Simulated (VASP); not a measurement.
KSi4 at 2 levels of theory: results, times and hardware

The system is a crystal of composition KSi4. A run at the r²SCAN level (5 atoms, 8×8×8 k mesh) took 19 min in VASP, with 1 MPI rank on an Intel Xeon.

Cell: 5 atoms, space group Cmmm, edges of 6.672, 6.672 and 4.863 Å, angles of 90°, 90° and 137.3°, 29.39 Å³ per atom. Single points with forces and stress, computed with VASP 6.6.1. Settings: an 8×8×8 k mesh; no spin polarisation.

Method  Basis                   Gap (eV)  Pressure (GPa)  Wall time  Hardware                      Notes
PBE     PAW (K_sv, Si), 500 eV  none      0.0             4.6 min    1 MPI rank, AMD EPYC (Zen 5)  also fields on a grid
r²SCAN  PAW (K_sv, Si), 550 eV  none      −0.7            19 min     1 MPI rank, Intel Xeon

No ratio is drawn from the two times, since the runs differ in hardware and settings. The time of r²SCAN includes a first step with PBE, which took 5.5 min.

Each step of the r²SCAN run was launched with:
    mpirun -np 1 vasp_std > vasp.out

Times are wall-clock times, each measured once on a shared host, where other jobs can slow it. Results belong to these settings; their convergence is not shown here.
